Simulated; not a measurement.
CH3Ta: results and run times by method

CH3Ta has 5 atoms, and is taken here as neutral and with spin multiplicity 5, which need not be its ground state. A run at the CCSDT(Q)/def2-SVP level (61 basis functions) finished in 42 s, on one NVIDIA H100 GPU and 2 threads of an AMD EPYC 7R13 (Zen 3). Every run below took under a minute.

Neighbour distances: Ta–C 2.14 Å, C–H 1.10 to 1.11 Å. Single points, computed with an electronic-structure code. Settings: def2-SVP (61 functions); unrestricted; core potential.

Method    Energy (hartree)  Correlation energy (hartree)  Wall time  Hardware                                            Notes
PBE       −96.69400         –                             12 s       1 thread, AMD EPYC 7R13 (Zen 3)
r²SCAN    −96.73146         –                             24 s       1 thread, AMD EPYC 7R13 (Zen 3)
HF        −95.86582         –                             2.8 s      1 thread, AMD EPYC 7R13 (Zen 3)
B3LYP     −96.74401         –                             10 s       1 thread, AMD EPYC 7R13 (Zen 3)
PBE0      −96.66468         –                             9.5 s      1 thread, AMD EPYC 7R13 (Zen 3)
ωB97M-V   −96.59746         –                             29 s       1 thread, AMD EPYC 7R13 (Zen 3)
PBE-QIDH  −96.45659         –                             7.5 s      1 thread, AMD EPYC 7R13 (Zen 3)                     5 frozen orbitals
RPA@PBE   −96.24553         −0.40342                      14 s       1 thread, AMD EPYC 7R13 (Zen 3)                     5 frozen orbitals
CCSD(T)   −96.10596         −0.24014                      36 s       1 thread, AMD EPYC 7R13 (Zen 3)                     5 frozen orbitals
CCSDT(Q)  −96.10723         −0.24142                      42 s       1 × NVIDIA H100 + 2 threads, AMD EPYC 7R13 (Zen 3)  5 frozen orbitals

No ratio to PBE is drawn for the higher levels, because of different hardware or searches for a lower state. CCSDT(Q) lies 1.27 millihartree below CCSD(T).

The CCSDT(Q) run was launched with:
    dft run in.yaml --threads 2 --pin off --events-out ev --progress --plain --max-ram 24576MiB --backend cuda --devices 0, --max-vram 18GiB

Each time is the wall time of a single run on a host shared with other jobs, which makes it rough. Other jobs may have used the GPU too. The times of the program are those of a development build of December 2026. Unless noted, its times include a search for a lower state from other starts. The results hold for the settings shown, and need not be converged.
